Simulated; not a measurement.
# Si2H3BrF: results and run times by method

Si2H3BrF (SMILES F[SiH2].[SiH]Br) has 7 atoms, and is taken here as neutral and with spin multiplicity 2. A run at the r²SCAN-D4/def2-SVP level (97 basis functions) needed 1.9 s, on 2 threads of an Intel Xeon 6975P-C (Granite Rapids). Every run below took under ten seconds.

Neighbour distances: Si–Br 2.28 Å, Si–F 1.64 Å, Si–H 1.44 to 1.48 Å. No bond of normal length joins SiHBr and SiH2F, which come within 2.79 Å. Single points, run with an electronic-structure code. Settings: unrestricted. Each run used 2 threads of an Intel Xeon 6975P-C (Granite Rapids).
- r²SCAN-D4 (def2-SVP, 97 functions; no search from other starts): 1.9 s; energy −3254.08353 hartree
- HF (STO-3G, 44 functions): 0.44 s; energy −3215.59016 hartree

No cost ratio is given, since the runs differ in settings.

The r²SCAN-D4/def2-SVP run was launched with `dft run input.yaml --threads 2 --pin off --max-ram 4350MiB --events-out events.jsonl --progress --plain --runs-dir runs`.

Each time is the wall time of a single run on a host shared with other jobs, which makes it rough. The times of the program are those of a development build of December 2026. Unless noted, its times include a search for a lower state from other starts. The results hold for the settings shown, and need not be converged.
